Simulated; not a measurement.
# The cost of calculations on C3H5NO

C3H5NO has 10 atoms, and is taken here as neutral and with spin multiplicity 1. A run at the CCSD(T)/def2-TZVPP level (225 basis functions) needed 91 s, on 4 threads of an Arm Neoverse V1. Every run below took under five minutes.

Neighbour distances include: C–O 1.21 Å, C–N 1.36 Å, C–C 1.33 to 1.49 Å, N–H 1.00 to 1.01 Å. The geometry need not be a minimum. Single points, run with an electronic-structure code. Each one ran with 4 threads of an Arm Neoverse V1.

| Method | Basis | Energy (hartree) | Correlation energy (hartree) | HOMO–LUMO gap (eV) | Wall time | Notes |
| --- | --- | --- | --- | --- | --- | --- |
| LDA | def2-TZVPP (225 functions) | −245.33175 | – | – | 0.95 s |  |
| PBE-D4 | def2-TZVPP (225 functions) | −247.10875 | – | – | 1.4 s |  |
| B97M-V | def2-TZVPP (225 functions) | −247.36929 | – | – | 7.0 s |  |
| r²SCAN-D4 | def2-TZVPP (225 functions) | −247.26202 | – | – | 3.1 s |  |
| HF | STO-3G (30 functions) | −242.62753 | – | – | 0.10 s |  |
| B3LYP-D4 | def2-TZVPP (225 functions) | −247.41436 | – | – | 1.6 s |  |
| PBE0-D4 | def2-TZVPP (225 functions) | −247.11669 | – | 6.29 | 1.9 s |  |
| ωB97M-V | def2-TZVPP (225 functions) | −247.30424 | – | – | 6.0 s |  |
| B2PLYP | def2-TZVPP (225 functions) | −247.20242 | – | – | 3.9 s | 5 frozen orbitals |
| MP2 | def2-QZVPP (435 functions) | −246.91333 | −0.97821 | – | 20 s | 5 frozen orbitals |
| RPA@PBE | def2-TZVPP (225 functions) | −247.31729 | −1.44825 | – | 4.3 s | 5 frozen orbitals |
| CCSD(T) | def2-TZVPP (225 functions) | −246.90393 | −0.97995 | – | 91 s | 5 frozen orbitals |

With matching settings and hardware, B2PLYP/def2-TZVPP took about 2.7 times as long as PBE-D4/def2-TZVPP, RPA@PBE/def2-TZVPP about 2.9 times and CCSD(T)/def2-TZVPP about 62 times. No ratio to PBE-D4/def2-TZVPP is drawn for MP2/def2-QZVPP, since the runs differ in settings.

The CCSD(T)/def2-TZVPP run was launched with `dft run in.yaml --threads 4 --pin off --events-out ev --progress --plain --max-ram 9574MiB`.

Times are wall-clock times, each measured once on a shared host, where other jobs can slow it. The times of the program are those of a development build of December 2026. Unless noted, its times include a search for a lower state from other starts. The results hold for the settings shown, and need not be converged.
